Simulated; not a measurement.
# C2H6F2O2Ti at 4 levels of theory: results, times and hardware

C2H6F2O2Ti has 13 atoms, and is taken here with a charge of +1 and with spin multiplicity 2. A run at the CCSD(T)/def2-SVP level (145 basis functions) took 5.1 min, on 4 threads of an Arm Neoverse V1, building on an earlier run. Every run below took under ten minutes.

Neighbour distances: Ti–F 1.77 Å, Ti–O 1.77 Å, C–O 1.39 Å, C–H 1.11 Å. Single points, computed with an electronic-structure code. Settings: unrestricted; no search from other starts. Each one ran with 4 threads of an Arm Neoverse V1.

| Method | Basis | Energy (hartree) | Correlation energy (hartree) | Wall time | Notes |
| --- | --- | --- | --- | --- | --- |
| PBE-D4 | def2-TZVP (267 functions) | −1278.84300 | – | 18 s | started from an earlier run |
| PBE0-D4 | def2-TZVP (267 functions) | −1278.82253 | – | 37 s |  |
| r²SCAN0-D4 | def2-TZVP (267 functions) | −1279.14218 | – | 55 s | started from an earlier run |
| CCSD(T) | def2-SVP (145 functions) | −1277.03977 | −1.40823 | 5.1 min | 11 frozen orbitals; started from an earlier run |

No ratio to PBE-D4/def2-TZVP is drawn for PBE0-D4/def2-TZVP, r²SCAN0-D4/def2-TZVP or CCSD(T)/def2-SVP, because of different settings or a start from an earlier run. ⟨S²⟩ of the unrestricted determinant reaches 1.29, against 0.75 for a pure spin state. The T1 diagnostic reaches 0.052, so coupled cluster is less dependable here than usual.

The CCSD(T)/def2-SVP run was launched with `dft run in.yaml --threads 4 --pin off --events-out ev --progress --plain --max-ram 4787MiB`.

Times are wall-clock times, each measured once on a host shared with other jobs, which makes it rough. The program was a development build of December 2026, and later builds may differ in speed. Results belong to these settings; their convergence is not shown here.
